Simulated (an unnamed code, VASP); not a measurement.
# SiAsP3 at 2 levels of theory: results, times and hardware

The system is a crystal of composition SiAsP3. A relaxation of cell and atoms at the r²SCAN+rVV10 level (5 atoms, 6×6×6 k mesh) took 15 min in VASP, with 1 MPI rank on a virtual AMD Turin.

Starting cell: 5 atoms, space group Pm-3m, edges of 4.616 Å, angles of 90°, 19.67 Å³ per atom. Relaxation of cell and atoms, computed with VASP 6.6.1. Settings: plane waves to 600 eV with PAW (As, P, Si); a 6×6×6 k mesh; no spin polarisation. r²SCAN+rVV10 took 15 min with 1 MPI rank on a virtual AMD Turin. Result: relaxed volume 20.16 Å³/atom, no gap.

The time of r²SCAN+rVV10 includes a first step with PBE, which took 43 s. A busy host probably lengthened the run of r²SCAN+rVV10.

Starting cell: 5 atoms, space group Pm-3m, edges of 5.051 Å, angles of 90°, 25.78 Å³ per atom. Relaxation of cell and atoms, computed with the unnamed code. Settings: plane waves to 420 eV with PAW; a 4×4×4 k mesh; no spin polarisation. PBEsol result: relaxed volume 19.67 Å³/atom, no gap.

Each step of the r²SCAN+rVV10 run was launched with `mpirun -np 1 vasp_std > vasp.out`.

Each time is the wall time of a single run on a host shared with other jobs, which makes it rough. The results hold for the settings shown, and need not be converged.
